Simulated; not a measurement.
# Ga2H2Cl4 at 2 levels of theory: results, times and hardware

Ga2H2Cl4 (SMILES [Cl][GaH-]([Cl])[Cl+][GaH-]=[Cl+]) has 8 atoms, and is taken here as neutral and with spin multiplicity 1. A run at the r²SCAN-D4/def2-SVP level (146 basis functions) needed 3.3 s, on 2 threads of an Arm Neoverse V2. Every run below took under ten seconds.

Neighbour distances: Ga–Cl 2.07 to 2.43 Å, Ga–H 1.55 Å. Single points, run with an electronic-structure code. Each one ran with 2 threads of an Arm Neoverse V2.

| Method | Basis | Energy (hartree) | HOMO–LUMO gap (eV) | Wall time | Notes |
| --- | --- | --- | --- | --- | --- |
| r²SCAN-D4 | def2-SVP (146 functions) | −5690.72114 | 4.33 | 3.3 s | no search from other starts |
| HF | STO-3G (74 functions) | −5621.51451 | – | 0.78 s |  |

No ratio is drawn from the two times, since the runs differ in settings.

The r²SCAN-D4/def2-SVP run was launched with `dft run input.yaml --threads 2 --pin off --max-ram 6090MiB --events-out events.jsonl --progress --plain --runs-dir runs`.

Times are wall-clock times, each measured once on a shared host, where other jobs can slow it. The times of the program are those of a development build of December 2026. Unless noted, its times include a search for a lower state from other starts. The results hold for the settings shown, and need not be converged.
